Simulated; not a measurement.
# Timings for CaPdF6: PBEsol and r²SCAN

The system is a periodic cell of composition CaPdF6. A relaxation of cell and atoms at the r²SCAN+rVV10 level (8 atoms, 6×6×6 k mesh) took 2.0 min, on 4 threads of an Arm Neoverse V1. Every run below took under five minutes.

Starting cell: 8 atoms, edges of 5.291, 5.285 and 5.711 Å, angles of 62.3°, 90° and 60.2°, 14.64 Å³ per atom. Relaxation of cell and atoms, run with an electronic-structure code. Settings: plane waves to 500 eV with PAW; a 6×6×6 k mesh; no spin polarisation. r²SCAN+rVV10 took 2.0 min on 4 threads of an Arm Neoverse V1. Result: relaxed volume 13.58 Å³/atom, gap 2.68 eV.

Starting cell: 8 atoms, space group P1, edges of 5.226, 5.272 and 5.687 Å, angles of 61°, 88.8° and 61.1°, 14.41 Å³ per atom. Relaxation of cell and atoms, run with an electronic-structure code. Settings: plane waves to 420 eV with PAW; a 4×4×4 k mesh; no spin polarisation. PBEsol took 64 s on 4 threads of an Arm Neoverse V1. Result: relaxed volume 14.65 Å³/atom, gap 2.18 eV.

The r²SCAN+rVV10 run was launched with `dft run input.yaml --threads 4 --pin off --max-ram 4608MiB --backend cpu --events-out ev --progress --plain --runs-dir out`.

Times are wall-clock times, each measured once on a host shared with other jobs, which makes it rough. The times of the program are those of a development build of December 2026. Gaps are read on the k mesh, which can miss the band edges. The results hold for the settings shown, and need not be converged.
